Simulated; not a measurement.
What PBE and CCSD(T) cost for LiNH3

LiNH3 (SMILES N.[Li+]) has 5 atoms, and is taken here with a charge of +1 and with spin multiplicity 1. A run at the CCSD(T)/def2-TZVPPD level (110 basis functions) finished in 0.90 s, on 2 threads of an AMD EPYC 9R45 (Zen 5). Every run below took under ten seconds.

Neighbour distances: N–H 1.02 Å. No bond of normal length joins Li and NH3, which come within 3.91 Å. Single points, run with an electronic-structure code. Settings: def2-TZVPPD (110 functions). Each run used 2 threads of an AMD EPYC 9R45 (Zen 5).

Method     Energy (hartree)  Correlation energy (hartree)  HOMO–LUMO gap (eV)  Wall time  Notes
PBE-D4     −63.78936         –                             –                   0.30 s
r²SCAN-D4  −63.85000         –                             –                   0.55 s
B3LYP-D4   −63.89659         –                             –                   0.40 s
PBE0-D4    −63.79905         –                             5.62                0.35 s
ωB97M-V    −63.84742         –                             –                   0.95 s
CCSD(T)    −63.76727         −0.29128                      –                   0.90 s     1 frozen orbital

No ratio to PBE-D4 is drawn for the higher levels, because of a very short run.

The CCSD(T) run was launched with:
    dft run in.yaml --threads 2 --pin off --events-out ev --progress --plain --max-ram 5222MiB

Times are wall-clock times, each measured once on a shared host, where other jobs can slow it. The program was a development build of December 2026, and later builds may differ in speed. Unless noted, its times include a search for a lower state from other starts. The results hold for the settings shown, and need not be converged.
